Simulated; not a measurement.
The cost of calculations on ZrSiH3

ZrSiH3 has 5 atoms, and is taken here with a charge of +1 and with spin multiplicity 7, which need not be its ground state. A run at the SC-NEVPT2(10,11)/def2-SVP level (64 basis functions) finished in 53 s, on 1 thread of an Arm Neoverse V2. Every run below took under five minutes.

Neighbour distances: Zr–Si 2.79 Å, Si–H 1.49 Å. Single points, computed with an electronic-structure code. Settings: def2-SVP (64 functions); core potential. Each one ran with 1 thread of an Arm Neoverse V2.

Method            Energy (hartree)  Wall time  Notes
PBE               −337.43678        71 s       unrestricted
r²SCAN            −337.58325        3.3 min    unrestricted
HF                −336.52598        7.5 s      unrestricted
B3LYP             −337.60611        69 s       unrestricted
PBE0              −337.44110        65 s       unrestricted
r²SCAN0           −337.54138        3.0 min    unrestricted
B2PLYP            −337.26529        58 s       9 frozen orbitals; unrestricted
SC-NEVPT2(10,11)  −336.63302        53 s       frozen core; restricted open-shell

No ratio to PBE is drawn for the higher levels, because of different settings or searches for a lower state.

The SC-NEVPT2(10,11) run was launched with:
    dft run in.yaml --threads 1 --pin off --events-out ev --progress --plain --max-ram 2393MiB

Each time is the wall time of a single run on a shared host, where other jobs can slow it. The times of the program are those of a development build of December 2026. Unless noted, its times include a search for a lower state from other starts. Results belong to these settings; their convergence is not shown here.
